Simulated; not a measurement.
# Timings for ZnBr2: PBE, CCSD(T) and more

ZnBr2 has 3 atoms, and is taken here as neutral and with spin multiplicity 1. A run at the CCSD(T)/def2-TZVPP level (160 basis functions) needed 14 s, on 4 threads of an Arm Neoverse V2, building on an earlier run. Every run below took under a minute.

Neighbour distances: Br–Br 2.44 Å, Zn–Br 2.51 Å. Single points, run with an electronic-structure code. Settings: no search from other starts; started from an earlier run. Each run used 4 threads of an Arm Neoverse V2.

| Method | Basis | Energy (hartree) | Correlation energy (hartree) | HOMO–LUMO gap (eV) | Dipole (D) | Wall time | Notes |
| --- | --- | --- | --- | --- | --- | --- | --- |
| PBE-D4 | def2-TZVP (144 functions) | −6926.68768 | – | 1.94 | 4.29 | 1.2 s | also forces |
| revPBE-D4 | def2-TZVP (144 functions) | −6927.16873 | – | 1.96 | – | 0.95 s |  |
| r²SCAN-D4 | def2-TZVP (144 functions) | −6927.66638 | – | 2.19 | – | 2.3 s |  |
| CAM-B3LYP-D4 | def2-TZVP (144 functions) | −6928.06874 | – | 5.18 | – | 2.0 s |  |
| PBE0-D4 | def2-TZVP (144 functions) | −6926.86912 | – | 3.41 | – | 1.4 s |  |
| CCSD(T) | def2-TZVPP (160 functions) | −6923.67619 | −1.06341 | – | – | 14 s | 27 frozen orbitals |

No ratio to PBE-D4/def2-TZVP is drawn for the higher levels, since the runs differ in settings.

The CCSD(T)/def2-TZVPP run was launched with `dft run in.yaml --threads 4 --pin off --events-out ev --progress --plain --max-ram 3916MiB`.

Each time is the wall time of a single run on a host shared with other jobs, which makes it rough. The times of the program are those of a development build of December 2026. Results belong to these settings; their convergence is not shown here.
